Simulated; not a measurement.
# The cost of calculations on CH5ClSiSn

CH5ClSiSn has 9 atoms, and is taken here with a charge of −1 and with spin multiplicity 2. A run at the B2PLYP/def2-mTZVP level (114 basis functions) needed 3.8 s, on 4 threads of an Intel Xeon Platinum 8488C (Sapphire Rapids).

Neighbour distances include: Sn–Si 2.47 Å, Sn–C 2.24 Å, Si–Cl 2.05 Å, Si–C 1.85 Å. Single points, computed with an electronic-structure code. Settings: core potential. Each one ran with 4 threads of an Intel Xeon Platinum 8488C (Sapphire Rapids).
- BHLYP-D3(BJ)-ATM (def2-SVP, 101 functions; restricted open-shell): 2.1 s; energy −1004.69941 hartree
- B2PLYP (def2-mTZVP, 114 functions; 15 frozen orbitals; unrestricted): 3.8 s; energy −1004.49046 hartree

No ratio is drawn from the two times, since the runs differ in settings.

The B2PLYP/def2-mTZVP run was launched with `dft run in.yaml --threads 4 --pin off --events-out ev --progress --plain --max-ram 10444MiB`.

Each time is the wall time of a single run on a shared host, where other jobs can slow it. The times of the program are those of a development build of December 2026. Unless noted, its times include a search for a lower state from other starts. Results belong to these settings; their convergence is not shown here.
